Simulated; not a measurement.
# EuBr2: results and run times by method

The system is a periodic cell of composition EuBr2. A run at the r²SCAN level (30 atoms, 3×3×4 k mesh) needed 4.2 min, on 8 threads of an Arm Neoverse V1. Every run below took under five minutes.

Cell: 30 atoms, space group P4/n, edges of 11.547, 11.547 and 7.122 Å, angles of 90°, 31.65 Å³ per atom. Single points with forces, stress and populations, run with an electronic-structure code. Settings: spin-polarised.

| Method | Basis | k mesh | Gap (eV) | Pressure (GPa) | Largest force (eV/Å) | Net moment (μB) | Wall time | Hardware | Notes |
| --- | --- | --- | --- | --- | --- | --- | --- | --- | --- |
| PBE | PAW, 420 eV | 2×2×4 | 0.96 | 0.6 | 0.028 | 70.00 | 3.4 min | 4 threads, Arm Neoverse V1 |  |
| r²SCAN | PAW (an earlier set), 500 eV | 3×3×4 | 1.41 | 0.0 | 0.017 | 70.00 | 4.2 min | 8 threads, Arm Neoverse V1 | also field gradients |

No cost ratio is given, since the runs differ in hardware and settings.

The r²SCAN run was launched with `dft run input.yaml --threads 8 --pin off --max-ram 20480MiB --backend cpu --events-out ev --progress --plain --runs-dir out`.

Each time is the wall time of a single run on a shared host, where other jobs can slow it. The program was a development build of December 2026, and later builds may differ in speed. With spin, its times can include a search for a lower state. Gaps are read on the k mesh, which can miss the band edges. Some runs may not have reached the lowest state. The results hold for the settings shown, and need not be converged.
